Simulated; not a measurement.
# MgAlNH3OF: results and run times by method

MgAlNH3OF (SMILES [NH2][Al]([OH])[Mg][F]) has 8 atoms, and is taken here as neutral and with spin multiplicity 1. A run at the r²SCAN-D4/def2-SVP level (93 basis functions) took 4.5 s, on 1 thread of an Intel Xeon at 2.5 GHz (Skylake/Cascade Lake).

Neighbour distances include: Mg–Al 2.47 Å, Al–O 1.65 Å, Mg–F 1.71 Å, Al–N 1.79 Å. Single points, run with an electronic-structure code. Each one ran with 1 thread of an Intel Xeon at 2.5 GHz (Skylake/Cascade Lake).

| Method | Basis | Energy (hartree) | Wall time | Notes |
| --- | --- | --- | --- | --- |
| r²SCAN-D4 | def2-SVP (93 functions) | −673.79167 | 4.5 s | no search from other starts |
| HF | STO-3G (36 functions) | −663.53696 | 0.59 s |  |

No ratio is drawn from the two times, since the runs differ in settings.

The r²SCAN-D4/def2-SVP run was launched with `dft run input.yaml --threads 1 --pin off --max-ram 2610MiB --events-out events.jsonl --progress --plain --runs-dir runs`.

Each time is the wall time of a single run on a host shared with other jobs, which makes it rough. The program was a development build of December 2026, and later builds may differ in speed. Unless noted, its times include a search for a lower state from other starts. The results hold for the settings shown, and need not be converged.
